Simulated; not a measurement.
# How long does PBE0 take for Cd3Te3?

Cd3Te3 has 6 atoms, and is taken here as neutral and with spin multiplicity 3, which need not be its ground state. A run at the PBE0-D4/def2-TZVP level (270 basis functions) needed 88 s, on 2 threads of an AMD EPYC 7R13 (Zen 3). Every run below took under five minutes.

Neighbour distances: Te–Te 2.79 Å, Cd–Te 2.69 to 2.77 Å, Cd–Cd 3.08 to 3.11 Å. Single points, run with an electronic-structure code. Settings: def2-TZVP (270 functions); unrestricted; no search from other starts; core potential. Each one ran with 2 threads of an AMD EPYC 7R13 (Zen 3).
- PBE-D4 (started from an earlier run): 55 s; energy −1307.53560 hartree
- r²SCAN-D4 (started from an earlier run): 57 s; energy −1308.00754 hartree
- PBE0-D4: 88 s; energy −1307.54292 hartree

No ratio to PBE-D4 is drawn for r²SCAN-D4 or PBE0-D4, because of different settings or a start from an earlier run.

The PBE0-D4 run was launched with `dft run in.yaml --threads 2 --pin off --events-out ev --progress --plain --max-ram 32768MiB --backend cpu`.

Each time is the wall time of a single run on a host shared with other jobs, which makes it rough. The times of the program are those of a development build of December 2026. Results belong to these settings; their convergence is not shown here.
